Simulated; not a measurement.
# How long does r²SCAN take for Sn5Se2S3?

The system is a crystal of composition Sn5Se2S3. A run at the r²SCAN level (10 atoms, 12×12×12 k mesh) needed 16 min, on 4 threads of an Intel Xeon at 2.5 GHz (Skylake/Cascade Lake).

Cell: 10 atoms, space group R-3m, edges of 17.292 Å, angles of 13.9°, 26.12 Å³ per atom. Single points with forces and stress, run with an electronic-structure code. Settings: no spin polarisation.
- LDA (plane waves to 420 eV with PAW; 12×12×12 mesh; also bands on a path, DOS, Bader charges, populations and fields on a grid): 9.2 min on 4 threads of an Intel Xeon at 2.5 GHz (Skylake/Cascade Lake); gap 0.25 eV, pressure −4.3 GPa, largest force 0.011 eV/Å
- PBE (plane waves to 420 eV with PAW; 6×6×6 mesh): 7.1 s on 4 threads of an Intel Xeon Platinum 8488C (Sapphire Rapids); gap 0.28 eV, pressure −0.2 GPa, largest force 0.013 eV/Å
- r²SCAN (plane waves to 500 eV with PAW; 12×12×12 mesh; also bands on a path, DOS, Bader charges, populations and fields on a grid): 16 min on 4 threads of an Intel Xeon at 2.5 GHz (Skylake/Cascade Lake); no gap, pressure −1.1 GPa, largest force 0.026 eV/Å

No ratio to PBE is drawn for r²SCAN, since the runs differ in hardware and settings.

The r²SCAN run was launched with `dft run input.yaml --threads 4 --pin off --max-ram 8192MiB --backend cpu --events-out ev --progress --plain --runs-dir out`.

Times are wall-clock times, each measured once on a shared host, where other jobs can slow it. The times of the program are those of a development build of December 2026. Gaps are read on the k mesh, which can miss the band edges. Results belong to these settings; their convergence is not shown here.
